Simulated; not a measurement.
# Zn7S7 at 4 levels of theory: results, times and hardware

Zn7S7 has 14 atoms, and is taken here with a charge of −1 and with spin multiplicity 2. A run at the PBE0-D4/def2-TZVP level (595 basis functions) finished in 7.5 s, on one NVIDIA H100 GPU and 2 threads of an AMD EPYC 7R13 (Zen 3). Every run below took under a minute.

Neighbour distances: Zn–Zn 2.61 to 3.04 Å, Zn–S 2.17 to 2.56 Å. Single points, computed with an electronic-structure code. Settings: def2-TZVP (595 functions); unrestricted; no search from other starts; density fitting. Each one ran with one NVIDIA H100 GPU and 2 threads of an AMD EPYC 7R13 (Zen 3).
- PBE-D4 (started from an earlier run): 6.5 s; energy −15240.89037 hartree
- PBE0-D4: 7.5 s; energy −15241.23677 hartree
- r²SCAN0-D4 (started from an earlier run): 9.0 s; energy −15243.35833 hartree

No ratio to PBE-D4 is drawn for PBE0-D4 or r²SCAN0-D4, because of different settings or a start from an earlier run.

The starting geometry is the same as above. Geometry optimisation, computed with an electronic-structure code. Settings: def2-SVP (343 functions); unrestricted; no search from other starts. r²SCAN-D4 took 42 s on one NVIDIA H100 GPU and 2 threads of an AMD EPYC 7R13 (Zen 3). Result: energy −15240.95257 hartree.

The PBE0-D4/def2-TZVP run was launched with `dft run in.yaml --threads 2 --pin off --events-out ev --progress --plain --max-ram 32768MiB --backend cuda --devices 0, --max-vram 18GiB`.

Times are wall-clock times, each measured once on a host shared with other jobs, which makes it rough. Other jobs may have used the GPU too. The times of the program are those of a development build of December 2026. The results hold for the settings shown, and need not be converged.
